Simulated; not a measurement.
# Timings for CH6ClNSi2: PBE, CCSD(T) and more

CH6ClNSi2 (SMILES [SiH3][Si]1(Cl)CN1) has 11 atoms, and is taken here as neutral and with spin multiplicity 1. A run at the CCSD(T)/def2-TZVPP level (272 basis functions) needed 97 s, on 4 threads of an Intel Xeon Platinum 8488C (Sapphire Rapids). Every run below took under five minutes.

Neighbour distances include: Si–Cl 2.06 Å, Si–Si 2.32 Å, Si–N 1.70 Å, Si–C 1.83 Å. Single points, run with an electronic-structure code. Hardware for each run: 4 threads of an Intel Xeon Platinum 8488C (Sapphire Rapids).

| Method | Basis | Energy (hartree) | Correlation energy (hartree) | HOMO–LUMO gap (eV) | Dipole (D) | Wall time | Notes |
| --- | --- | --- | --- | --- | --- | --- | --- |
| PBE-D4 | def2-TZVPP (272 functions) | −1135.14612 | – | 4.25 | 0.44 | 2.3 s | also forces |
| r²SCAN-D4 | def2-TZVPP (272 functions) | −1135.61043 | – | 4.66 | 0.44 | 3.7 s | also forces |
| PBE0-D4 | def2-TZVPP (272 functions) | −1135.24723 | – | 6.31 | – | 2.9 s |  |
| ωB97M-V | def2-TZVPP (272 functions) | −1135.63425 | – | 10.31 | 0.38 | 8.5 s | also forces |
| ωB97X-V | def2-TZVPP (272 functions) | −1135.55714 | – | 10.67 | – | 6.5 s |  |
| B2PLYP | def2-TZVPP (272 functions) | −1135.28939 | – | – | – | 5.5 s | 17 frozen orbitals |
| MP2 | def2-QZVPP (504 functions) | −1134.16920 | −0.87076 | – | – | 20 s | 17 frozen orbitals |
| CCSD(T) | def2-TZVPP (272 functions) | −1134.16532 | −0.90219 | – | – | 97 s | 17 frozen orbitals |

At the same numerical settings on the same kind of machine, r²SCAN-D4/def2-TZVPP took about 1.6 times as long as PBE-D4/def2-TZVPP, and ωB97M-V/def2-TZVPP about 3.8 times. No ratio to PBE-D4/def2-TZVPP is drawn for the other higher levels, since the runs differ in settings.

The CCSD(T)/def2-TZVPP run was launched with `dft run in.yaml --threads 4 --pin off --events-out ev --progress --plain --max-ram 10444MiB`.

Each time is the wall time of a single run on a shared host, where other jobs can slow it. The program was a development build of December 2026, and later builds may differ in speed. Unless noted, its times include a search for a lower state from other starts. The results hold for the settings shown, and need not be converged.
